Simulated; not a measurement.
The cost of calculations on CH3Cl3GeS

CH3Cl3GeS has 9 atoms, and is taken here with a charge of +1 and with spin multiplicity 2. A run at the r²SCAN0-D3(BJ)-ATM/6-31G* level (124 basis functions) took 12 s, on 4 threads of an Arm Neoverse V2. Every run below took under a minute.

Neighbour distances: Ge–Cl 2.12 to 2.14 Å, Ge–S 2.18 Å, C–S 1.82 Å, C–H 1.09 Å. Single points, computed with an electronic-structure code. Settings: unrestricted. Each run used 4 threads of an Arm Neoverse V2.

Method              Basis                      Energy (hartree)  Wall time  Notes
r²SCAN              def2-TZVP (245 functions)  −3895.43203       33 s       density fitting
r²SCAN0-D3(BJ)-ATM  6-31G* (124 functions)     −3894.97257       12 s

No ratio is drawn from the two times, since the runs differ in settings.

The r²SCAN0-D3(BJ)-ATM/6-31G* run was launched with:
    dft run in.yaml --threads 4 --pin off --events-out ev --progress --plain --max-ram 11315MiB

Times are wall-clock times, each measured once on a host shared with other jobs, which makes it rough. The program was a development build of December 2026, and later builds may differ in speed. Unless noted, its times include a search for a lower state from other starts. The results hold for the settings shown, and need not be converged.
